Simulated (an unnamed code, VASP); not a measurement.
Ga32N31Cl at 2 levels of theory: results, times and hardware

The system is a supercell of composition Ga32N31Cl with a charge of +2 per cell. A run at the HSE06 level (64 atoms, 1×1×1 shifted k mesh) needed 14 s in the unnamed code, on one NVIDIA GB200 GPU and 8 threads of an Arm Neoverse V2.

Cell: 64 atoms, edges of 8.996 Å, angles of 90°, 11.38 Å³ per atom. Single point with forces, populations and analysis of states, computed with the unnamed code. Settings: plane waves to 420 eV with PAW; a 1×1×1 shifted k mesh; no spin polarisation; symmetry off. HSE06 took 14 s on one NVIDIA GB200 GPU and 8 threads of an Arm Neoverse V2. Result: gap 4.33 eV, largest force 0.089 eV/Å.

The cell is the same as above. Single point with forces and stress, computed with VASP 6.6.1. Settings: plane waves to 520 eV with PAW (Cl, Ga_d, N); a 1×1×1 shifted k mesh; no spin polarisation; symmetry off; PBEsol with 1 MPI rank on an Intel Xeon Platinum 8259CL (Cascade Lake). Result: largest force 0.075 eV/Å.

The HSE06 run was launched with:
    dft run in.yaml --threads 8 --pin off --max-ram 118750MiB --runs-dir r --events-out ev --progress --plain --backend cuda --devices 0, --max-vram 170GiB

Each time is the wall time of a single run on a host shared with other jobs, which makes it rough. Other jobs may have used the GPU too. The times of the unnamed code are those of a development build of December 2026. Gaps lie between the cell's highest filled and lowest empty level on the k mesh. The 1×1×1 mesh is coarse, and a denser one would cost more. The results hold for the settings shown, and need not be converged.
